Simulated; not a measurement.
# How long does CCSD(T) take for C4H5OPS?

C4H5OPS (SMILES COc1cpcs1) has 12 atoms, and is taken here as neutral and with spin multiplicity 1. A run at the CCSD(T)/def2-SVP level (131 basis functions) finished in 17 s, on 4 threads of an Arm Neoverse V1.

Neighbour distances include: C–S 1.72 to 1.74 Å, C–P 1.71 to 1.77 Å, C–O 1.34 to 1.42 Å, C–C 1.38 Å. Single points, run with an electronic-structure code. Each run used 4 threads of an Arm Neoverse V1.
- PBE0 (def2-SVPD, 194 functions; also forces): 5.1 s; energy −969.25866 hartree, HOMO–LUMO gap 5.15 eV, dipole 2.15 D
- MP2 (def2-TZVPP, 309 functions; 15 frozen orbitals): 8.1 s; energy −968.78470 hartree, correlation energy −1.20474 hartree
- CCSD(T) (def2-SVP, 131 functions; 15 frozen orbitals): 17 s; energy −968.10961 hartree, correlation energy −1.05394 hartree

No ratio to PBE0/def2-SVPD is drawn for MP2/def2-TZVPP or CCSD(T)/def2-SVP, since the runs differ in settings.

Another geometry was used too. Neighbour distances include: C–S 1.72 to 1.74 Å, C–P 1.70 to 1.76 Å, C–O 1.34 to 1.41 Å, C–C 1.36 Å. Single point, run with an electronic-structure code. Settings: def2-SVP (131 functions); no search from other starts. r²SCAN-D4 took 1.7 s on 4 threads of an Arm Neoverse V1. Result: energy −969.59123 hartree.

The CCSD(T)/def2-SVP run was launched with `dft run input.yaml --threads 4 --pin off --max-ram 7830MiB --events-out events.jsonl --progress --plain --runs-dir runs`.

Times are wall-clock times, each measured once on a host shared with other jobs, which makes it rough. The times of the program are those of a development build of December 2026. Unless noted, its times include a search for a lower state from other starts. The results hold for the settings shown, and need not be converged.
